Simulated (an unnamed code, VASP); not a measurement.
# How long does B3LYP take for Si32As?

The system is a supercell of composition Si32As. A run at the B3LYP level (33 atoms, 1×1×1 shifted k mesh) took 39 min in VASP, with 1 MPI rank on an Intel Xeon Platinum 8259CL (Cascade Lake).

Cell: 33 atoms, edges of 9.474 Å, angles of 109.5°, 19.84 Å³ per atom. Single points with forces, computed with the unnamed code. Settings: a 1×1×1 shifted k mesh; spin-polarised; total moment held. Hardware for each run: one NVIDIA H100 GPU and 2 threads of an AMD EPYC 7R13 (Zen 3).

| Method | Basis | Gap (eV) | Largest force (eV/Å) | Net moment (μB) |
| --- | --- | --- | --- | --- |
| LDA | PAW, 420 eV | 0.15 | 0.099 | 1.00 |
| PBE | PAW, 550 eV | 0.25 | 0.009 | 1.00 |
| r²SCAN | PAW, 500 eV | 0.43 | 0.327 | 1.00 |

No ratio to PBE is drawn for r²SCAN, since the runs differ in settings.

Cell: 33 atoms, edges of 9.474 Å, angles of 109.5°, 19.84 Å³ per atom. Its atoms' positions may differ from those above. Single point with forces, stress and populations, computed with VASP 6.6.1. Settings: plane waves to 400 eV with PAW (As, Si); a 1×1×1 shifted k mesh; spin-polarised; total moment held. B3LYP (PRECFOCK = Fast) took 39 min with 1 MPI rank on an Intel Xeon Platinum 8259CL (Cascade Lake). Result: pressure 4.6 GPa, largest force 0.422 eV/Å, net moment 1.00 μB.

The time of B3LYP includes a first step with PBE, which took 8.3 min.

Each step of the B3LYP run was launched with `mpirun -np 1 vasp_std > vasp.out`.

Each time is the wall time of a single run on a host shared with other jobs, which makes it rough. The unnamed code was a development build of December 2026. Gaps lie between the cell's highest filled and lowest empty level on the k mesh. The 1×1×1 mesh is coarse, and a denser one would cost more. The results hold for the settings shown, and need not be converged.
